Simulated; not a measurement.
# The cost of calculations on SiNH5S

SiNH5S has 8 atoms, and is taken here with a charge of +1 and with spin multiplicity 2. A run at the MP2/def2-QZVPP level (347 basis functions) finished in 51 s, on 2 threads of an Arm Neoverse V1.

Neighbour distances include: Si–S 2.15 Å, Si–N 1.71 Å, S–H 1.34 Å, Si–H 1.48 Å. Single points, run with an electronic-structure code. Settings: unrestricted. Each run used 2 threads of an Arm Neoverse V1.

| Method | Basis | Energy (hartree) | Correlation energy (hartree) | Wall time | Notes |
| --- | --- | --- | --- | --- | --- |
| PBE-D4 | def2-TZVPP (185 functions) | −744.82572 | – | 7.5 s |  |
| r²SCAN-D4 | def2-TZVPP (185 functions) | −745.12755 | – | 24 s |  |
| B3LYP-D4 | def2-TZVPP (185 functions) | −745.25862 | – | 7.5 s |  |
| PBE0-D4 | def2-TZVPP (185 functions) | −744.88201 | – | 7.5 s |  |
| ωB97M-V | def2-TZVPP (185 functions) | −745.12211 | – | 48 s |  |
| B2PLYP | def2-TZVPP (185 functions) | −744.90610 | – | 18 s | 11 frozen orbitals |
| MP2 | def2-TZVPP (185 functions) | −744.09870 | −0.48087 | 9.0 s | 11 frozen orbitals |
| MP2 | def2-QZVPP (347 functions) | −744.15978 | −0.51845 | 51 s | 11 frozen orbitals |

No ratio to PBE-D4/def2-TZVPP is drawn for the higher levels, because of different settings or searches for a lower state.

The MP2/def2-QZVPP run was launched with `dft run in.yaml --threads 2 --pin off --events-out ev --progress --plain --max-ram 4352MiB`.

Times are wall-clock times, each measured once on a host shared with other jobs, which makes it rough. The times of the program are those of a development build of December 2026. Unless noted, its times include a search for a lower state from other starts. The results hold for the settings shown, and need not be converged.
